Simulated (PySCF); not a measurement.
# The cost of calculations on C3H5BN2

C3H5BN2 (SMILES [BH3-][N+]#CCC#N) has 11 atoms, and is taken here as neutral and with spin multiplicity 1. An NMR calculation at the B3LYP/pcSseg-2 level (286 basis functions) took 27 s in PySCF, on 1 thread of an Arm Neoverse V2. Every run below took under a minute.

Neighbour distances include: C–N 1.15 Å, B–N 1.53 Å, C–C 1.46 Å, C–H 1.10 Å. NMR calculations, run with PySCF 2.14.0 (with in-house routines). Settings: pcSseg-2 (286 functions); density fitting. Each run used 1 thread of an Arm Neoverse V2.

| Method | Mean C shielding (ppm) | Mean H shielding (ppm) | HOMO–LUMO gap (eV) | Wall time |
| --- | --- | --- | --- | --- |
| LDA | 103.6 | 27.91 | 4.39 | 29 s |
| PBE | 105.1 | 28.36 | 4.49 | 36 s |
| B3LYP | 103.4 | 28.70 | 6.20 | 27 s |
| CAM-B3LYP | 104.5 | 28.73 | 9.04 | 39 s |
| PBE0 | 107.1 | 28.54 | 6.63 | 28 s |

With matching settings and hardware, B3LYP took about 0.74 times as long as PBE. A ratio under one can come from fewer iterations or a quieter host. No ratio to PBE is drawn for CAM-B3LYP or PBE0, because of possibly different loads on the hosts.

Times are wall-clock times, each measured once on a shared host, where other jobs can slow it. Results belong to these settings; their convergence is not shown here.
